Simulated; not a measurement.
# C3H8GeO at 2 levels of theory: results, times and hardware

C3H8GeO has 13 atoms, and is taken here with a charge of +1 and with spin multiplicity 2. A run at the ωB97X/def2-TZVPP level (284 basis functions) finished in 35 s, on 4 threads of an AMD EPYC 7R43 (Zen 3). Every run below took under a minute.

Neighbour distances include: Ge–O 1.78 Å, C–O 1.42 Å, C–C 1.51 Å, Ge–H 1.60 Å. Single point with forces, run with an electronic-structure code. Settings: def2-TZVPP (284 functions); unrestricted. ωB97X took 35 s on 4 threads of an AMD EPYC 7R43 (Zen 3). Result: energy −2271.09625 hartree.

Another geometry was used too. Neighbour distances include: Ge–O 1.77 Å, C–O 1.40 Å, C–C 1.53 to 1.55 Å, Ge–H 1.56 Å. The geometry need not be a minimum. Single point with forces, computed with an electronic-structure code. Settings: def2-SVPD (185 functions); unrestricted. B97 took 19 s on 4 threads of an AMD EPYC 7R43 (Zen 3). Result: energy −2270.46560 hartree.

The ωB97X/def2-TZVPP run was launched with `dft run in.yaml --threads 4 --pin off --events-out ev --progress --plain --max-ram 11315MiB`.

Times are wall-clock times, each measured once on a shared host, where other jobs can slow it. The program was a development build of December 2026, and later builds may differ in speed. Unless noted, its times include a search for a lower state from other starts. Results belong to these settings; their convergence is not shown here.
